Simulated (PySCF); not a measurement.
C6H7FO2: results and run times by method

C6H7FO2 (SMILES COC1=CC(F)C=CO1) has 16 atoms, and is taken here as neutral and with spin multiplicity 1. A TDDFT calculation at the PBE0/def2-SVPD level (245 basis functions) took 50 s in PySCF, on 1 thread of an Arm Neoverse V2. Every run below took under a minute.

Neighbour distances: C–F 1.42 Å, C–O 1.35 to 1.42 Å, C–C 1.33 to 1.49 Å, C–H 1.07 to 1.10 Å. TDDFT calculations with polarisability, run with PySCF 2.14.0 (with in-house routines). Settings: def2-SVPD (245 functions); density fitting. Each run used 1 thread of an Arm Neoverse V2.

Method  Lowest singlet excitation (eV)  HOMO–LUMO gap (eV)  Wall time  Notes
B97-2   5.47                            6.32                30 s       1 singlet
PBE0    5.54                            6.61                50 s       6 singlets and 2 triplets; also fields on a grid

No cost ratio is given, since the runs differ in settings.

Each time is the wall time of a single run on a shared host, where other jobs can slow it. The results hold for the settings shown, and need not be converged.
